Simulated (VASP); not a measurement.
# What PBEsol and HSE06 cost for GeSi7O16

The system is a periodic cell of composition GeSi7O16. A run at the HSE06 level (72 atoms, 1×1×1 k mesh) took 13 min in VASP, on one NVIDIA H100 GPU and 4 MPI ranks on an AMD EPYC 7R13 (Zen 3).

Cell: 72 atoms, space group P1, edges of 8.471, 8.470 and 8.079 Å, angles of 90°, 8.05 Å³ per atom. Single points with forces and stress, run with VASP 6.6.1. Settings: no spin polarisation.
- PBEsol (plane waves to 600 eV with PAW (Ge_d, O, Si); 1×1×1 shifted mesh): 6.2 min with 1 MPI rank on an AMD EPYC (Zen 5); gap 5.85 eV, pressure 0.2 GPa, largest force 0.053 eV/Å
- r²SCAN (plane waves to 660 eV with PAW (Ge_d, O, Si); 1×1×1 mesh; also fields on a grid): 13 min with 1 MPI rank on an AMD EPYC (Zen 5); gap 5.24 eV, pressure −2.6 GPa, largest force 0.140 eV/Å
- HSE06 (plane waves to 520 eV with PAW (Ge_d, O, Si); 1×1×1 mesh; PRECFOCK = Fast; also fields on a grid): 13 min on one NVIDIA H100 GPU and 4 MPI ranks on an AMD EPYC 7R13 (Zen 3); gap 6.53 eV, pressure −4.7 GPa, largest force 0.225 eV/Å

No ratio to PBEsol is drawn for r²SCAN or HSE06, since the runs differ in hardware or settings. The times of r²SCAN and HSE06 include a first step with PBE, which took 3.5 min and 3.2 min. A busy host probably lengthened the run of HSE06.

Each step of the HSE06 run was launched with `mpirun -np 4 vasp_gam > vasp.out`.

Each time is the wall time of a single run on a host shared with other jobs, which makes it rough. Other jobs may have used the GPU too. Gaps are read on the k mesh, which can miss the band edges. The 1×1×1 mesh is coarse, and a denser one would cost more. Results belong to these settings; their convergence is not shown here.
